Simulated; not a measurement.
# Timings for C110H8: PBE, r²SCAN and more

The system is a slab of composition C110H8. A run at the r²SCAN level (118 atoms, 2×2×1 k mesh) needed 50 s, on 8 threads of an Intel Xeon 6975P-C (Granite Rapids). Every run below took under a minute.

Cell: 118 atoms, edges of 12.300, 12.300 and 21.350 Å, angles of 90°, 90° and 120°. Single points with forces, computed with an electronic-structure code. Settings: a 2×2×1 k mesh; no spin polarisation. Each run used 8 threads of an Intel Xeon 6975P-C (Granite Rapids).

| Method | Basis | Gap (eV) | Largest force (eV/Å) | Wall time |
| --- | --- | --- | --- | --- |
| LDA | PAW, 420 eV | 1.60 | 0.619 | 22 s |
| PBE | PAW, 420 eV | 1.62 | 0.071 | 23 s |
| r²SCAN | PAW, 500 eV | 1.73 | 0.243 | 50 s |

No ratio to PBE is drawn for r²SCAN, since the runs differ in settings.

The r²SCAN run was launched with `dft run input.yaml --threads 8 --pin off --max-ram 24576MiB --backend cpu --events-out ev --progress --plain --runs-dir out`.

Times are wall-clock times, each measured once on a host shared with other jobs, which makes it rough. The program was a development build of December 2026, and later builds may differ in speed. Gaps lie between the cell's highest filled and lowest empty level on the k mesh. The results hold for the settings shown, and need not be converged.
